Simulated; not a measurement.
Timings for GeSiNH3O: r²SCAN, CCSD(T) and more

GeSiNH3O has 7 atoms, and is taken here as neutral and with spin multiplicity 1. A run at the CCSD(T)/def2-TZVP level (165 basis functions) took 70 s, on 2 threads of an AMD EPYC 7R43 (Zen 3).

Neighbour distances include: Ge–Si 2.63 Å, Ge–O 1.86 Å, Ge–N 1.87 Å, Si–O 1.68 Å. Single points, run with an electronic-structure code. Each one ran with 2 threads of an AMD EPYC 7R43 (Zen 3).

Method   Basis                       Energy (hartree)  Correlation energy (hartree)  HOMO–LUMO gap (eV)  Dipole (D)  Wall time  Notes
PBE0     def2-TZVPD (201 functions)  −2497.91060       –                             5.81                2.23        7.8 s      also forces
CCSD(T)  def2-TZVP (165 functions)   −2496.35292       −0.82842                      –                   –           70 s       16 frozen orbitals

No ratio is drawn from the two times, since the runs differ in settings.

Another geometry was used too. Neighbour distances include: Ge–Si 2.62 Å, Ge–O 1.88 Å, Ge–N 1.83 Å, Si–O 1.64 Å. Single point, run with an electronic-structure code. Settings: def2-SVP (93 functions); no search from other starts. r²SCAN-D4 took 1.9 s on 2 threads of an AMD EPYC 7R43 (Zen 3). Result: energy −2497.80340 hartree, HOMO–LUMO gap 4.34 eV.

The CCSD(T)/def2-TZVP run was launched with:
    dft run input.yaml --threads 2 --pin off --max-ram 4350MiB --events-out events.jsonl --progress --plain --runs-dir runs

Times are wall-clock times, each measured once on a shared host, where other jobs can slow it. The program was a development build of December 2026, and later builds may differ in speed. Unless noted, its times include a search for a lower state from other starts. The results hold for the settings shown, and need not be converged.
